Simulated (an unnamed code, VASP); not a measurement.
# How long does HSE06 take for Na32Cl31?

The system is a supercell of composition Na32Cl31 with a charge of −1 per cell. A run at the HSE06 level (63 atoms, 1×1×1 shifted k mesh) finished in 24 s in the unnamed code, on one NVIDIA GB300 GPU and 8 threads of an Arm Neoverse V2.

Cell: 63 atoms, edges of 11.200 Å, angles of 90°, 22.30 Å³ per atom. Single point with forces, populations and analysis of states, computed with the unnamed code. Settings: plane waves to 420 eV with PAW; a 1×1×1 shifted k mesh; no spin polarisation; symmetry off. HSE06 took 24 s on one NVIDIA GB300 GPU and 8 threads of an Arm Neoverse V2. Result: gap 1.77 eV, largest force 0.087 eV/Å.

The cell is the same as above. Single point with forces and stress, computed with VASP 6.6.1. Settings: plane waves to 400 eV with PAW (Cl, Na_pv); a 1×1×1 shifted k mesh; no spin polarisation; symmetry off; PBEsol with 1 MPI rank on an AMD EPYC 9R45 (Zen 5). Result: largest force 0.025 eV/Å.

The HSE06 run was launched with `dft run in.yaml --threads 8 --pin off --max-ram 118750MiB --runs-dir r --events-out ev --progress --plain --backend cuda --devices 0,`.

Times are wall-clock times, each measured once on a shared host, where other jobs can slow it. Other jobs may have used the GPU too. The unnamed code was a development build of December 2026, and later builds may differ in speed. Gaps lie between the cell's highest filled and lowest empty level on the k mesh. The results hold for the settings shown, and need not be converged.
